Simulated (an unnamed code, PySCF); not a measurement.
How long does ωB97X take for C3H5N?

C3H5N (SMILES [CH]1C=[NH+]C1) has 9 atoms, and is taken here with a charge of +1 and with spin multiplicity 2. A run at the ωB97X-D3(BJ)/def2-TZVP level (154 basis functions) took 4.7 s in PySCF, on 1 thread of an AMD EPYC 9R45 (Zen 5).

Neighbour distances: C–N 1.32 to 1.49 Å, C–C 1.41 to 1.51 Å, N–H 1.02 Å, C–H 1.09 to 1.10 Å. Single point, computed with PySCF 2.14.0 (with in-house routines). Settings: def2-TZVP (154 functions); unrestricted; density fitting. ωB97X-D3(BJ) took 4.7 s on 1 thread of an AMD EPYC 9R45 (Zen 5). Result: energy −171.85572 hartree.

Another geometry was used too. Neighbour distances: C–N 1.43 to 1.58 Å, C–C 1.35 to 1.64 Å, N–H 0.93 Å, C–H 1.02 to 1.07 Å. The geometry need not be a minimum. Single point, run with the unnamed code. Settings: def2-mTZVP (91 functions); unrestricted; density fitting; revPBE-D3(BJ). Result: energy −171.68936 hartree.

Times are wall-clock times, each measured once on a shared host, where other jobs can slow it. The results hold for the settings shown, and need not be converged.
